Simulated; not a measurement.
# Ti3Al: results and run times by method

Ti3Al has 4 atoms, and is taken here as neutral and with spin multiplicity 6, which need not be its ground state. A run at the PBE0-D4/def2-TZVP level (172 basis functions) took 29 s, on 4 threads of an Arm Neoverse V2, building on an earlier run.

Neighbour distances: Ti–Ti 2.47 to 2.80 Å, Ti–Al 2.63 to 2.72 Å. Single points, computed with an electronic-structure code. Settings: unrestricted; no search from other starts. Each run used 4 threads of an Arm Neoverse V2.

| Method | Basis | Energy (hartree) | Wall time | Notes |
| --- | --- | --- | --- | --- |
| PBE-D4 | def2-TZVP (172 functions) | −2789.89339 | 7.0 s | started from an earlier run |
| r²SCAN-D4 | def2-TZVP (172 functions) | −2790.52466 | 53 s | started from an earlier run |
| HF | STO-3G (63 functions) | −2757.91290 | 2.0 s |  |
| CAM-B3LYP-D4 | def2-TZVP (172 functions) | −2790.66062 | 34 s | started from an earlier run |
| PBE0-D4 | def2-TZVP (172 functions) | −2789.89908 | 29 s | started from an earlier run |

No ratio to PBE-D4/def2-TZVP is drawn for r²SCAN-D4/def2-TZVP, CAM-B3LYP-D4/def2-TZVP or PBE0-D4/def2-TZVP, because of a start from an earlier run. ⟨S²⟩ of the unrestricted determinant reaches 10.12, against 8.75 for a pure spin state.

The PBE0-D4/def2-TZVP run was launched with `dft run in.yaml --threads 4 --pin off --events-out ev --progress --plain --max-ram 4787MiB`.

Times are wall-clock times, each measured once on a host shared with other jobs, which makes it rough. The program was a development build of December 2026, and later builds may differ in speed. The results hold for the settings shown, and need not be converged.
